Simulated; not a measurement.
# NH4Br at 11 levels of theory: results, times and hardware

NH4Br (SMILES Br.N) has 6 atoms, and is taken here as neutral and with spin multiplicity 1. A run at the CCSD(T)/def2-TZVPPD level (162 basis functions) needed 23 s, on 2 threads of an Intel Xeon Platinum 8488C (Sapphire Rapids). Every run below took under a minute.

Neighbour distances: Br–H 1.55 Å, N–H 1.01 Å. No bond of normal length joins NH3 and HBr, which come within 1.52 Å. Single points, run with an electronic-structure code. Each run used 2 threads of an Intel Xeon Platinum 8488C (Sapphire Rapids).

| Method | Basis | Energy (hartree) | Correlation energy (hartree) | Wall time | Notes |
| --- | --- | --- | --- | --- | --- |
| PBE-D4 | def2-TZVPPD (162 functions) | −2630.90145 | – | 1.1 s |  |
| revPBE-D4 | def2-TZVPPD (162 functions) | −2631.12893 | – | 1.1 s |  |
| B97M-V | def2-TZVPPD (162 functions) | −2630.88107 | – | 4.0 s |  |
| r²SCAN-D4 | def2-TZVPPD (162 functions) | −2631.30954 | – | 2.4 s |  |
| HF | STO-3G (27 functions) | −2600.69079 | – | 0.10 s |  |
| B3LYP-D4 | def2-TZVPPD (162 functions) | −2631.39621 | – | 1.9 s |  |
| HSE06-D4 | def2-TZVPPD (162 functions) | −2630.99533 | – | 3.0 s |  |
| ωB97M-V | def2-TZVPPD (162 functions) | −2631.17432 | – | 4.0 s |  |
| B2PLYP | def2-TZVPPD (162 functions) | −2630.92560 | – | 2.4 s | 10 frozen orbitals |
| MP2 | def2-QZVPPD (293 functions) | −2630.14807 | −0.87057 | 7.5 s | 10 frozen orbitals |
| CCSD(T) | def2-TZVPPD (162 functions) | −2629.79950 | −0.57333 | 23 s | 10 frozen orbitals |

At the same numerical settings on the same kind of machine, ωB97M-V/def2-TZVPPD took about 3.8 times as long as PBE-D4/def2-TZVPPD, B2PLYP/def2-TZVPPD about 2.3 times and CCSD(T)/def2-TZVPPD about 22 times. No ratio to PBE-D4/def2-TZVPPD is drawn for MP2/def2-QZVPPD, since the runs differ in settings.

The CCSD(T)/def2-TZVPPD run was launched with `dft run in.yaml --threads 2 --pin off --events-out ev --progress --plain --max-ram 5222MiB`.

Each time is the wall time of a single run on a shared host, where other jobs can slow it. The times of the program are those of a development build of December 2026. Unless noted, its times include a search for a lower state from other starts. The results hold for the settings shown, and need not be converged.
